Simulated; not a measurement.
Timings for C2H6BeSe: PBE, CCSD(T) and more

C2H6BeSe has 10 atoms, and is taken here as neutral and with spin multiplicity 1. A run at the CCSD(T)/def2-TZVPP level (213 basis functions) took 1.8 min, on 4 threads of an AMD EPYC 7R43 (Zen 3), building on an earlier run. Every run below took under five minutes.

Neighbour distances: C–Se 1.98 Å, Be–Se 2.04 Å, Be–C 1.68 Å, C–H 1.10 to 1.11 Å. Single points, run with an electronic-structure code. Settings: no search from other starts; started from an earlier run. Hardware for each run: 4 threads of an AMD EPYC 7R43 (Zen 3).

Method     Basis                       Energy (hartree)  Correlation energy (hartree)  HOMO–LUMO gap (eV)  Wall time  Notes
BLYP-D4    def2-TZVP (165 functions)   −2496.18113       –                             3.85                2.1 s
PBE-D4     def2-TZVP (165 functions)   −2495.68265       –                             3.90                2.3 s
r²SCAN-D4  def2-TZVP (165 functions)   −2496.11672       –                             4.46                3.5 s
HF         def2-TZVP (165 functions)   −2493.78019       –                             10.63               2.3 s
BHLYP-D4   def2-TZVP (165 functions)   −2496.12851       –                             7.62                3.0 s
LC-ωPBE    def2-TZVP (165 functions)   −2495.79307       –                             10.58               2.7 s
ωB97M-V    def2-TZVP (165 functions)   −2495.99220       –                             9.54                8.0 s
PBE-QIDH   def2-TZVP (165 functions)   −2495.44806       –                             –                   4.8 s      11 frozen orbitals
MP2        def2-TZVP (165 functions)   −2494.46274       −0.68253                      –                   2.2 s      11 frozen orbitals
RPA@PBE    def2-TZVP (165 functions)   −2494.86987       −1.12892                      –                   3.5 s      11 frozen orbitals
CCSD(T)    def2-TZVPP (213 functions)  −2494.54840       −0.76595                      –                   1.8 min    11 frozen orbitals

No ratio to PBE-D4/def2-TZVP is drawn for the higher levels, because of different settings or a start from an earlier run.

The CCSD(T)/def2-TZVPP run was launched with:
    dft run in.yaml --threads 4 --pin off --events-out ev --progress --plain --max-ram 3916MiB

Times are wall-clock times, each measured once on a shared host, where other jobs can slow it. The times of the program are those of a development build of December 2026. The results hold for the settings shown, and need not be converged.
